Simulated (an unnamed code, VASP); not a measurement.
# SrO: results and run times by method

The system is a crystal of composition SrO. A run at the RPA@PBE level (2 atoms, 6×6×6 k mesh) finished in 3.8 min in the unnamed code, on one NVIDIA H100 GPU and 2 threads of an AMD EPYC 7R13 (Zen 3).

Cell: 2 atoms, space group Pm-3m, edges of 3.103 Å, angles of 90°, 14.94 Å³ per atom. Single points, run with the unnamed code. Settings: no spin polarisation.

| Method | Basis | k mesh | Gap (eV) | Pressure (GPa) | Correlation energy (eV/atom) | Wall time | Hardware | Notes |
| --- | --- | --- | --- | --- | --- | --- | --- | --- |
| PBE | PAW, 420 eV | 8×8×8 | 2.80 | 2.8 | – | 0.74 s | 2 threads, Arm Neoverse V1 | also forces, stress and bands on a path |
| r²SCAN | PAW, 500 eV | 6×6×6 | 3.31 | 0.0 | – | 0.98 s | 2 threads, Arm Neoverse V1 | also forces and stress |
| HSE06 | PAW, 420 eV | 6×6×6 | 4.33 | −0.3 | – | 14 s | 2 threads, Arm Neoverse V2 | also forces, stress and bands on a path |
| PBE0 | PAW, 420 eV | 6×6×6 | 5.06 | −0.3 | – | 15 s | 2 threads, Arm Neoverse V2 | also forces, stress and bands on a path |
| RPA@PBE | norm-conserving potentials, 1240 eV | 6×6×6 | – | – | −13.404 | 3.8 min | 1 × NVIDIA H100 + 2 threads, AMD EPYC 7R13 (Zen 3) | response to 281 eV, extrapolated |

No ratio to PBE is drawn for the higher levels, since the runs differ in hardware or settings.

Starting cell: 2 atoms, space group Pm-3m, edges of 3.134 Å, angles of 90°, 15.38 Å³ per atom. Relaxations of cell and atoms, computed with VASP 6.6.1. Settings: plane waves to 600 eV with PAW (O, Sr_sv); an 8×8×8 k mesh; no spin polarisation. Each one ran with 1 MPI rank on an Intel Xeon Platinum 8259CL (Cascade Lake).

| Method | Relaxed volume (Å³/atom) | Gap (eV) |
| --- | --- | --- |
| LDA | 14.17 | 2.58 |
| r²SCAN | 15.03 | 3.24 |

The cell relaxes to 15.03 Å³ per atom with r²SCAN, against 14.17 with LDA.

Starting cell: 2 atoms, space group Pm-3m, edges of 3.103 Å, angles of 90°, 14.94 Å³ per atom. Relaxation of cell and atoms, run with VASP 6.6.1. Settings: plane waves to 600 eV with PAW (O, Sr_sv); a 6×6×6 k mesh; no spin polarisation. HSE06 result: relaxed volume 14.99 Å³/atom, gap 4.26 eV.

Each step of the HSE06 (VASP) run was launched with `mpirun -np 4 vasp_std > vasp.out`.

Times are wall-clock times, each measured once on a shared host, where other jobs can slow it. Other jobs may have used the GPU too. The times of the unnamed code are those of a development build of December 2026. Gaps are read on the k mesh, which can miss the band edges. The results hold for the settings shown, and need not be converged.
